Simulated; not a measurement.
# C6H19GeN3 at 3 levels of theory: results, times and hardware

C6H19GeN3 has 29 atoms, and is taken here with a charge of −1 and with spin multiplicity 2. A run at the HSE06-D4/def2-TZVP level (441 basis functions) needed 8.5 s, on one NVIDIA H100 GPU and 2 threads of an AMD EPYC 7R13 (Zen 3), building on an earlier run. Every run below took under ten seconds.

Neighbour distances: Ge–N 1.85 to 1.86 Å, C–N 1.45 Å, Ge–H 1.56 Å, C–H 1.11 to 1.12 Å. Single points, run with an electronic-structure code. Settings: def2-TZVP (441 functions); unrestricted; no search from other starts; density fitting. Each run used one NVIDIA H100 GPU and 2 threads of an AMD EPYC 7R13 (Zen 3).

| Method | Energy (hartree) | Wall time | Notes |
| --- | --- | --- | --- |
| PBE-D4 | −2480.58869 | 5.0 s | started from an earlier run |
| HSE06-D4 | −2480.65779 | 8.5 s | started from an earlier run |
| PBE0-D4 | −2480.68062 | 7.5 s |  |

No ratio to PBE-D4 is drawn for HSE06-D4 or PBE0-D4, because of different settings or a start from an earlier run. The highest filled level lies above zero in at least one run, where the extra charge is then held only by the finite basis.

The HSE06-D4 run was launched with `dft run in.yaml --threads 2 --pin off --events-out ev --progress --plain --max-ram 32768MiB --backend cuda --devices 0, --max-vram 18GiB`.

Each time is the wall time of a single run on a shared host, where other jobs can slow it. Other jobs may have used the GPU too. The times of the program are those of a development build of December 2026. Results belong to these settings; their convergence is not shown here.
